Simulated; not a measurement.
# How long does HSE06 take for Ge8O15?

The system is a supercell of composition Ge8O15 with a charge of +1 per cell. A run at the HSE06 level (23 atoms, 1×1×1 shifted k mesh) needed 18 s, on one NVIDIA H100 GPU and 2 threads of an AMD EPYC 7R13 (Zen 3), building on an earlier run.

Cell: 23 atoms, edges of 6.347, 6.347 and 5.811 Å, angles of 90°, 10.18 Å³ per atom. Single points with forces, computed with an electronic-structure code. Settings: a 1×1×1 shifted k mesh; spin-polarised; total moment held. Hardware for each run: one NVIDIA H100 GPU and 2 threads of an AMD EPYC 7R13 (Zen 3).
- LDA (plane waves to 420 eV with PAW (an earlier set)): 1.7 s; gap 0.41 eV, largest force 0.447 eV/Å, net moment 1.00 μB
- PBE (plane waves to 550 eV with PAW (an earlier set)): 2.7 s; gap 0.66 eV, largest force 0.014 eV/Å, net moment 1.00 μB
- r²SCAN (plane waves to 500 eV with PAW (an earlier set)): 1.9 s; gap 1.07 eV, largest force 0.285 eV/Å, net moment 1.00 μB
- HSE06 (plane waves to 420 eV with PAW (an earlier set); started from an earlier run; also populations, field gradients and analysis of states): 18 s; gap 1.79 eV, largest force 0.370 eV/Å, net moment 1.00 μB

No ratio to PBE is drawn for r²SCAN or HSE06, since the runs differ in settings. The gap is 1.38 eV wider with HSE06 than with LDA. At one k point in this cell, the results of HSE06 may be off.

Each time is the wall time of a single run on a shared host, where other jobs can slow it. Other jobs may have used the GPU too. The program was a development build of December 2026, and later builds may differ in speed. With spin, its times can include a search for a lower state. Gaps lie between the cell's highest filled and lowest empty level on the k mesh. The 1×1×1 mesh is coarse, and a denser one would cost more. The results hold for the settings shown, and need not be converged.
